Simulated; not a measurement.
# Timings for Zr32PO63: PBEsol and HSE06

The system is a supercell of composition Zr32PO63 with a charge of −1 per cell. A relaxation of the atoms at the HSE06 level (96 atoms, 1×1×1 shifted k mesh) took 95 s, on one NVIDIA GB300 GPU and 8 threads of an Arm Neoverse V2.

Starting cell: 96 atoms, edges of 10.256, 10.423 and 10.590 Å, angles of 90°, 99.6° and 90°, 11.63 Å³ per atom. Relaxation of the atoms, run with an electronic-structure code. Further output: populations and analysis of states. Settings: plane waves to 420 eV with PAW; a 1×1×1 shifted k mesh; no spin polarisation; symmetry off. HSE06 took 95 s on one NVIDIA GB300 GPU and 8 threads of an Arm Neoverse V2. Result: gap 3.33 eV.

Starting cell: 96 atoms, edges of 10.256, 10.423 and 10.590 Å, angles of 90°, 99.6° and 90°, 11.63 Å³ per atom. Its atoms' positions may differ from those above. Relaxation of the atoms, run with an electronic-structure code. Further output: populations. Settings: plane waves to 420 eV with PAW; a 1×1×1 shifted k mesh; no spin polarisation; symmetry off. PBEsol took 13 s on one NVIDIA GB300 GPU and 8 threads of an Arm Neoverse V2. Result: gap 2.13 eV.

The HSE06 run was launched with `dft run in.yaml --threads 8 --pin off --max-ram 118750MiB --runs-dir r --events-out ev --progress --plain --backend cuda --devices 0,`.

Each time is the wall time of a single run on a shared host, where other jobs can slow it. Other jobs may have used the GPU too. The times of the program are those of a development build of December 2026. Gaps lie between the cell's highest filled and lowest empty level on the k mesh. Results belong to these settings; their convergence is not shown here.
